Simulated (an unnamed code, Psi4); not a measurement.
# Timings for CH7NOSi: HF and PBE0

CH7NOSi has 11 atoms, and is taken here with a charge of −1 and with spin multiplicity 2. A run at the PBE0/def2-SVPD level (143 basis functions) took 24 s in Psi4, on 1 thread of an Intel Xeon Platinum 8488C (Sapphire Rapids).

Neighbour distances include: Si–O 1.68 Å, Si–N 1.72 Å, C–O 1.40 Å, Si–H 1.49 Å. Single point, computed with Psi4 1.11. Settings: def2-SVPD (143 functions); unrestricted; density fitting. PBE0 took 24 s on 1 thread of an Intel Xeon Platinum 8488C (Sapphire Rapids). Result: energy −461.25200 hartree.

The highest filled level lies above zero in at least one run, where the extra charge is then held only by the finite basis.

Another geometry was used too. Neighbour distances include: Si–O 1.77 Å, Si–N 1.80 Å, C–O 1.38 Å, Si–H 1.60 to 1.62 Å. Single point, run with the unnamed code. Settings: def2-SVP (95 functions); unrestricted HF. Result: energy −459.92505 hartree.

The PBE0/def2-SVPD run was launched with `python calc.py`.

Each time is the wall time of a single run on a shared host, where other jobs can slow it. The unnamed code was a development build of December 2026. The results hold for the settings shown, and need not be converged.
